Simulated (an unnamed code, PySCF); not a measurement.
# What CCSD(T) cost for C3H11PSi

C3H11PSi (SMILES C[SiH2]P(C)C) has 16 atoms, and is taken here as neutral and with spin multiplicity 1. A run at the CCSD(T)/def2-SVP level (133 basis functions) took 8.7 s in the unnamed code, on 4 threads of an Arm Neoverse V2.

Neighbour distances include: Si–P 2.28 Å, C–P 1.87 to 1.88 Å, Si–C 1.89 Å, Si–H 1.50 Å. Single points, computed with the unnamed code. Hardware for each run: 4 threads of an Arm Neoverse V2.
- MP2 (def2-TZVPP, 331 functions; 13 frozen orbitals): 5.1 s; energy −750.58335 hartree, correlation energy −0.82188 hartree
- CCSD(T) (def2-SVP, 133 functions; 13 frozen orbitals): 8.7 s; energy −750.17292 hartree, correlation energy −0.76507 hartree

No ratio is drawn from the two times, since the runs differ in settings.

Another geometry was used too. Neighbour distances include: Si–P 2.25 Å, C–P 1.85 Å, Si–C 1.90 Å, Si–H 1.47 to 1.48 Å. NMR calculation, computed with PySCF 2.14.0 (with in-house routines). Settings: pcSseg-1 (154 functions); density fitting; revPBE. Result: mean C shielding 177.0 ppm, mean H shielding 30.33 ppm, HOMO–LUMO gap 5.10 eV.

Another geometry was used too. Neighbour distances include: Si–P 2.25 Å, C–P 1.85 Å, Si–C 1.91 Å, Si–H 1.47 Å. Single point, run with the unnamed code. Settings: def2-SVP (133 functions); no search from other starts. r²SCAN-D4 took 1.3 s on 4 threads of an Arm Neoverse V2. Result: energy −751.38179 hartree.

The CCSD(T)/def2-SVP run was launched with `dft run input.yaml --threads 4 --pin off --max-ram 7830MiB --events-out events.jsonl --progress --plain --runs-dir runs`.

Each time is the wall time of a single run on a shared host, where other jobs can slow it. The times of the unnamed code are those of a development build of December 2026. Unless noted, its times include a search for a lower state from other starts. The results hold for the settings shown, and need not be converged.
